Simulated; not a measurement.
# Timings for NbH3SO3: HF and r²SCAN

NbH3SO3 has 8 atoms, and is taken here as neutral and with spin multiplicity 1. A run at the r²SCAN-D4/def2-SVP level (106 basis functions) finished in 7.8 s, on 2 threads of an Arm Neoverse V2. Every run below took under ten seconds.

Neighbour distances: Nb–S 2.67 Å, Nb–O 2.85 Å, S–O 1.66 to 1.85 Å, O–H 0.96 to 0.97 Å. Single points, run with an electronic-structure code. Each one ran with 2 threads of an Arm Neoverse V2.

| Method | Basis | Energy (hartree) | HOMO–LUMO gap (eV) | Wall time | Notes |
| --- | --- | --- | --- | --- | --- |
| r²SCAN-D4 | def2-SVP (106 functions) | −681.94422 | 0.18 | 7.8 s | no search from other starts; core potential |
| HF | STO-3G (54 functions) | −4332.02438 | – | 7.8 s |  |

No ratio is drawn from the two times, since the runs differ in settings.

The r²SCAN-D4/def2-SVP run was launched with `dft run input.yaml --threads 2 --pin off --max-ram 5220MiB --events-out events.jsonl --progress --plain --runs-dir runs`.

Times are wall-clock times, each measured once on a shared host, where other jobs can slow it. The times of the program are those of a development build of December 2026. Unless noted, its times include a search for a lower state from other starts. Results belong to these settings; their convergence is not shown here.
